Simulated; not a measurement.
# How long does CCSD(T) take for Ga2Al4?

Ga2Al4 has 6 atoms, and is taken here as neutral and with spin multiplicity 1. A run at the CCSD(T)/def2-SVP level (136 basis functions) needed 19 s, on 4 threads of an Arm Neoverse V2, building on an earlier run.

Neighbour distances: Ga–Ga 2.52 Å, Ga–Al 2.54 to 2.98 Å, Al–Al 2.54 to 2.91 Å. Single points, computed with an electronic-structure code. Settings: no search from other starts; started from an earlier run. Each run used 4 threads of an Arm Neoverse V2.

| Method | Basis | Energy (hartree) | Correlation energy (hartree) | HOMO–LUMO gap (eV) | Dipole (D) | Wall time | Notes |
| --- | --- | --- | --- | --- | --- | --- | --- |
| PBE-D4 | def2-TZVP (244 functions) | −4818.39069 | – | 0.69 | 0.36 | 4.6 s | also forces |
| r²SCAN-D4 | def2-TZVP (244 functions) | −4819.34416 | – | 0.83 | – | 11 s |  |
| HSE06-D4 | def2-TZVP (244 functions) | −4818.50326 | – | 1.21 | – | 8.0 s |  |
| PBE0-D4 | def2-TZVP (244 functions) | −4818.52491 | – | 1.93 | – | 8.5 s |  |
| ωB97M-V | def2-TZVP (244 functions) | −4819.17908 | – | 5.07 | – | 23 s |  |
| CCSD(T) | def2-SVP (136 functions) | −4814.01417 | −0.76110 | – | – | 19 s | 38 frozen orbitals |

No ratio to PBE-D4/def2-TZVP is drawn for the higher levels, since the runs differ in settings.

The CCSD(T)/def2-SVP run was launched with `dft run in.yaml --threads 4 --pin off --events-out ev --progress --plain --max-ram 4787MiB`.

Each time is the wall time of a single run on a host shared with other jobs, which makes it rough. The program was a development build of December 2026, and later builds may differ in speed. Results belong to these settings; their convergence is not shown here.
